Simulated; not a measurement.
# The cost of calculations on HgSe2

HgSe2 has 3 atoms, and is taken here as neutral and with spin multiplicity 3, which need not be its ground state. A run at the PBE0-D4/def2-TZVPD level (160 basis functions) needed 6.5 s, on 4 threads of an Arm Neoverse V1. Every run below took under ten seconds.

Neighbour distances: Se–Se 2.28 Å. No bond of normal length joins Hg and Se2, which come within 3.32 Å. Single points, computed with an electronic-structure code. Settings: def2-TZVPD (160 functions); unrestricted; no search from other starts; core potential. Each one ran with 4 threads of an Arm Neoverse V1.

| Method | Energy (hartree) | Wall time | Notes |
| --- | --- | --- | --- |
| PBE-D4 | −4955.95539 | 3.5 s | started from an earlier run |
| r²SCAN-D4 | −4956.67193 | 8.5 s | started from an earlier run |
| PBE0-D4 | −4956.05558 | 6.5 s |  |

No ratio to PBE-D4 is drawn for r²SCAN-D4 or PBE0-D4, because of different settings or a start from an earlier run.

The PBE0-D4 run was launched with `dft run in.yaml --threads 4 --pin off --events-out ev --progress --plain --max-ram 3916MiB`.

Each time is the wall time of a single run on a shared host, where other jobs can slow it. The times of the program are those of a development build of December 2026. The results hold for the settings shown, and need not be converged.
